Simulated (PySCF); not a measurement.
# C5H6F4O: results and run times by method

C5H6F4O (SMILES C=CC(F)(OC)C(F)(F)F) has 16 atoms, and is taken here as neutral and with spin multiplicity 1. An NMR calculation at the PBE0/pcSseg-1 level (200 basis functions) took 39 s in PySCF, on 1 thread of an Arm Neoverse V1.

Neighbour distances: C–F 1.34 to 1.39 Å, C–O 1.36 to 1.43 Å, C–C 1.32 to 1.56 Å, C–H 1.08 to 1.09 Å. NMR calculations, run with PySCF 2.14.0 (with in-house routines). Settings: density fitting. Each one ran with 1 thread of an Arm Neoverse V1.

| Method | Basis | Mean C shielding (ppm) | Mean H shielding (ppm) | HOMO–LUMO gap (eV) | Wall time | Notes |
| --- | --- | --- | --- | --- | --- | --- |
| KT2 | STO-3G (56 functions) | 147.9 | 29.22 | 4.76 | 12 s |  |
| PBE0 | pcSseg-1 (200 functions) | 72.7 | 26.69 | 7.91 | 39 s | also field gradients |

No ratio is drawn from the two times, since the runs differ in settings.

Times are wall-clock times, each measured once on a host shared with other jobs, which makes it rough. The results hold for the settings shown, and need not be converged.
